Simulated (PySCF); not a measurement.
# C5H5ClO2 at 3 levels of theory: results, times and hardware

C5H5ClO2 (SMILES ClCC1=COC=CO1) has 13 atoms, and is taken here as neutral and with spin multiplicity 1. An NMR calculation at the PBE0/pcSseg-1 level (168 basis functions) needed 18 s in PySCF, on 1 thread of an AMD EPYC 7B13 (Zen 3). Every run below took under a minute.

Neighbour distances: C–Cl 1.80 Å, C–O 1.38 to 1.40 Å, C–C 1.32 to 1.48 Å, C–H 1.07 to 1.09 Å. NMR calculations, computed with PySCF 2.14.0 (with in-house routines). Settings: density fitting. Each run used 1 thread of an AMD EPYC 7B13 (Zen 3).
- HCTH407 (6-31++G**, 178 functions): 33 s; mean C shielding 83.8 ppm, mean H shielding 26.89 ppm, HOMO–LUMO gap 2.87 eV
- OLYP (pcSseg-1, 168 functions): 19 s; mean C shielding 67.3 ppm, mean H shielding 26.98 ppm, HOMO–LUMO gap 2.86 eV
- PBE0 (pcSseg-1, 168 functions; also field gradients): 18 s; mean C shielding 66.9 ppm, mean H shielding 26.83 ppm, HOMO–LUMO gap 5.03 eV

No ratio to HCTH407/6-31++G** is drawn for PBE0/pcSseg-1, since the runs differ in settings.

Each time is the wall time of a single run on a host shared with other jobs, which makes it rough. Results belong to these settings; their convergence is not shown here.
